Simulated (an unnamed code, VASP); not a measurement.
# Timings for HfN: PBEsol and r²SCAN

The system is a periodic cell of composition HfN. A run at the r²SCAN level (2 atoms, 11×11×15 k mesh) finished in 15 min in VASP, with 1 MPI rank on an AMD EPYC (Zen 5).

Cell: 2 atoms, edges of 3.155, 3.155 and 3.205 Å, angles of 60.5°, 60.5° and 90°, 11.45 Å³ per atom. Single point with forces and stress, computed with VASP 6.6.1. Settings: plane waves to 660 eV with PAW (Hf_pv, N); an 11×11×15 k mesh; no spin polarisation; symmetry off. r²SCAN took 15 min with 1 MPI rank on an AMD EPYC (Zen 5). Result: no gap, pressure 1.2 GPa.

The time of r²SCAN includes a first step with PBE, which took 3.5 min.

The starting cell is the same as above. Relaxation of the atoms and part of the cell, computed with the unnamed code. Settings: plane waves to 500 eV with PAW; an 11×11×15 k mesh; no spin polarisation; r²SCAN. Result: relaxed volume 11.32 Å³/atom, no gap.

Another cell: 2 atoms, space group I4/mmm, edges of 3.273, 3.273 and 3.177 Å, angles of 59°, 59° and 90°, 11.66 Å³ per atom. Single point with forces and stress, computed with VASP 6.6.1. Settings: plane waves to 520 eV with PAW (Hf_pv, N); an 11×11×16 k mesh; no spin polarisation; symmetry off. PBEsol took 6.0 min with 1 MPI rank on an AMD EPYC 7R13 (Zen 3). Result: no gap, pressure −5.8 GPa.

Each step of the r²SCAN (VASP) run was launched with `mpirun -np 1 vasp_std > vasp.out`.

Each time is the wall time of a single run on a host shared with other jobs, which makes it rough. The unnamed code was a development build of December 2026. Results belong to these settings; their convergence is not shown here.
